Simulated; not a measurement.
# Timings for CBrCl3: HF and r²SCAN

CBrCl3 (SMILES Cl[Cl+][C-](Cl)Br) has 5 atoms, and is taken here as neutral and with spin multiplicity 1. A run at the r²SCAN-D4/def2-SVP level (100 basis functions) took 3.0 s, on 1 thread of an Arm Neoverse V2.

Neighbour distances: C–Br 1.89 Å, Cl–Cl 2.35 Å, C–Cl 1.63 to 1.72 Å. Single points, computed with an electronic-structure code. Each one ran with 1 thread of an Arm Neoverse V2.
- r²SCAN-D4 (def2-SVP, 100 functions; no search from other starts): 3.0 s; energy −3991.86445 hartree
- HF (STO-3G, 50 functions): 0.44 s; energy −3945.57271 hartree

No ratio is drawn from the two times, since the runs differ in settings.

The r²SCAN-D4/def2-SVP run was launched with `dft run input.yaml --threads 1 --pin off --max-ram 2610MiB --events-out events.jsonl --progress --plain --runs-dir runs`.

Each time is the wall time of a single run on a host shared with other jobs, which makes it rough. The times of the program are those of a development build of December 2026. Unless noted, its times include a search for a lower state from other starts. The results hold for the settings shown, and need not be converged.
